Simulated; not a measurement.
U⁴⁵⁺ (Z = 92, 47 electrons); electrons: [Kr] 4d10 5s1. Computed with the in-house radial solver: non-relativistic Kohn-Sham, PBEsol, spin-unpolarised, spherical densities, point nucleus.

Wanted: the reduced density gradient s and the kinetic indicator α = (τ − τW)/τunif, the ingredients of GGAs and meta-GGAs.

s starts near 0.37 at the inner end, has maxima between the shells at r = 0.015 bohr (0.68), 0.064 bohr (0.43) and 0.18 bohr (0.59), and grows in the tail, to 6.4 at 0.92 bohr (off the top of the plot). α peaks at r = 0.023 bohr (1.4), 0.082 bohr (1.2), 0.23 bohr (1.8) and 0.64 bohr (3.1), where shells overlap, and is small where one s orbital dominates.

[The picture that belongs here is missing.]

Time and hardware: the run behind this took 0.07 s (wall time) on one thread of Arm Neoverse V2. The host was shared with other jobs, which can slow a run.
